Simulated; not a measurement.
# CH4Al2N: results and run times by method

CH4Al2N (SMILES [CH3][Al]1[NH][Al]1) has 8 atoms, and is taken here as neutral and with spin multiplicity 2. A run at the r²SCAN-D4/def2-SVP level (84 basis functions) needed 3.3 s, on 2 threads of an Arm Neoverse V1.

Neighbour distances include: Al–Al 2.58 Å, Al–N 1.82 to 1.85 Å, Al–C 2.03 Å, N–H 1.02 Å. Single points, run with an electronic-structure code. Settings: unrestricted. Each one ran with 2 threads of an Arm Neoverse V1.

| Method | Basis | Energy (hartree) | Wall time | Notes |
| --- | --- | --- | --- | --- |
| r²SCAN-D4 | def2-SVP (84 functions) | −579.79755 | 3.3 s | no search from other starts |
| HF | STO-3G (32 functions) | −571.43816 | 0.20 s |  |

No ratio is drawn from the two times, since the runs differ in settings.

The r²SCAN-D4/def2-SVP run was launched with `dft run input.yaml --threads 2 --pin off --max-ram 4350MiB --events-out events.jsonl --progress --plain --runs-dir runs`.

Times are wall-clock times, each measured once on a host shared with other jobs, which makes it rough. The program was a development build of December 2026, and later builds may differ in speed. Unless noted, its times include a search for a lower state from other starts. Results belong to these settings; their convergence is not shown here.
